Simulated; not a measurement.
# W16S31F at 2 levels of theory: results, times and hardware

The system is a slab of composition W16S31F. A run at the HSE06 level (48 atoms, 1×1×1 k mesh) needed 65 s, on one NVIDIA GB300 GPU and 8 threads of an Arm Neoverse V2. Every run below took under five minutes.

Cell: 48 atoms, edges of 12.581, 12.581 and 18.000 Å, angles of 90°, 90° and 120°. Single point with forces, populations and analysis of states, computed with an electronic-structure code. Settings: plane waves to 420 eV with PAW; a 1×1×1 k mesh; spin-polarised. HSE06 took 65 s on one NVIDIA GB300 GPU and 8 threads of an Arm Neoverse V2. Result: gap 1.50 eV, largest force 0.275 eV/Å, net moment 1.00 μB.

Starting cell: 48 atoms, edges of 12.581, 12.581 and 18.000 Å, angles of 90°, 90° and 120°. Its atoms' positions may differ from those above. Relaxation of the atoms, computed with an electronic-structure code. Further output: populations. Settings: plane waves to 420 eV with PAW; a 1×1×1 k mesh; spin-polarised. PBEsol took 14 s on one NVIDIA GB300 GPU and 8 threads of an Arm Neoverse V2. Result: gap 0.45 eV, net moment 1.00 μB.

The HSE06 run was launched with `dft run in.yaml --threads 8 --pin off --max-ram 118750MiB --runs-dir r --events-out ev --progress --plain --backend cuda --devices 0,`.

Each time is the wall time of a single run on a shared host, where other jobs can slow it. Other jobs may have used the GPU too. The program was a development build of December 2026, and later builds may differ in speed. With spin, its times can include a search for a lower state. Gaps lie between the cell's highest filled and lowest empty level on the k mesh. Results belong to these settings; their convergence is not shown here.
